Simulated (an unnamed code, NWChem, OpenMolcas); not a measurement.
# Timings for C2H6AlF: PBE, CCSD(T) and more

C2H6AlF has 10 atoms, and is taken here with a charge of +1 and with spin multiplicity 2.

Neighbour distances: Al–F 1.66 Å, Al–C 1.94 Å, C–H 1.09 to 1.10 Å. Single points, run with the unnamed code. Settings: def2-SVP (90 functions); unrestricted. Each run used 1 thread of an Intel Xeon Platinum 8488C (Sapphire Rapids).

| Method | Energy (hartree) | Correlation energy (hartree) | Wall time | Notes |
| --- | --- | --- | --- | --- |
| PBE | −421.25786 | – | 12 s |  |
| revPBE | −421.49862 | – | 14 s |  |
| r²SCAN | −421.48653 | – | 19 s |  |
| HF | −420.10731 | – | 5.4 s |  |
| B3LYP | −421.62853 | – | 14 s |  |
| PBE0 | −421.29098 | – | 18 s |  |
| ωB97M-V | −421.49529 | – | 2.1 min |  |
| B2PLYP | −421.30737 | – | 21 s | 8 frozen orbitals |
| MP2 | −420.62650 | −0.51919 | 7.2 s | 8 frozen orbitals |
| RPA@PBE | −420.94796 | −0.88819 | 26 s | 8 frozen orbitals |

No ratio to PBE is drawn for the higher levels, because of searches for a lower state.

The geometry is the same as above. Single points, run with OpenMolcas 26.06. Settings: def2-SVP (90 functions). Each one ran with 1 thread of an AMD EPYC 7R43 (Zen 3).

| Method | Energy (hartree) | Notes |
| --- | --- | --- |
| PBE | −421.25786 | unrestricted |
| r²SCAN | −421.48654 | unrestricted |
| HF | −420.10731 | unrestricted |
| B3LYP | −421.62853 | unrestricted |
| CCSD(T) | −420.68479 | 8 frozen orbitals; restricted open-shell |

The geometry is the same as above. Single points, run with NWChem 7.3.0. Settings: def2-SVP (90 functions); unrestricted.

| Method | Energy (hartree) | Correlation energy (hartree) | Hardware | Notes |
| --- | --- | --- | --- | --- |
| PBE | −421.25786 | – | 1 thread, Intel Xeon Platinum 8488C (Sapphire Rapids) |  |
| HF | −420.10731 | – | 1 thread, AMD EPYC 9R45 (Zen 5) |  |
| PBE0 | −421.29098 | – | 1 thread, Intel Xeon Platinum 8488C (Sapphire Rapids) |  |
| MP2 | −420.62650 | −0.51919 | 1 thread, AMD EPYC 9R45 (Zen 5) | 8 frozen orbitals |

The CCSD(T) run was launched with `pymolcas test.inp > test.log`.

Times are wall-clock times, each measured once on a shared host, where other jobs can slow it. The times of the unnamed code are those of a development build of December 2026. Unless noted, its times include a search for a lower state from other starts. Results belong to these settings; their convergence is not shown here.
